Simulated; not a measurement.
# The cost of calculations on BeAg3

The system is a crystal of composition BeAg3. A run at the r²SCAN level (4 atoms, 12×12×6 k mesh) needed 27 s, on 1 thread of an AMD EPYC 7R43 (Zen 3).

Cell: 4 atoms, space group P4/mmm, edges of 2.918, 2.918 and 7.175 Å, angles of 90°, 15.27 Å³ per atom. Single points with forces and stress, run with an electronic-structure code. Settings: a 12×12×6 k mesh; no spin polarisation. Each run used 1 thread of an AMD EPYC 7R43 (Zen 3).

| Method | Basis | Gap (eV) | Pressure (GPa) | Largest force (eV/Å) | Wall time | Notes |
| --- | --- | --- | --- | --- | --- | --- |
| PBE | PAW, 420 eV | none | 0.0 | 0.003 | 79 s | also bands on a path, DOS, Bader charges, populations and fields on a grid |
| r²SCAN | PAW, 500 eV | none | −2.6 | 0.083 | 27 s |  |

No cost ratio is given, since the runs differ in settings.

The r²SCAN run was launched with `dft run input.yaml --threads 1 --pin off --max-ram 2560MiB --backend cpu --events-out ev --progress --plain --runs-dir out`.

Each time is the wall time of a single run on a host shared with other jobs, which makes it rough. The program was a development build of December 2026, and later builds may differ in speed. The results hold for the settings shown, and need not be converged.
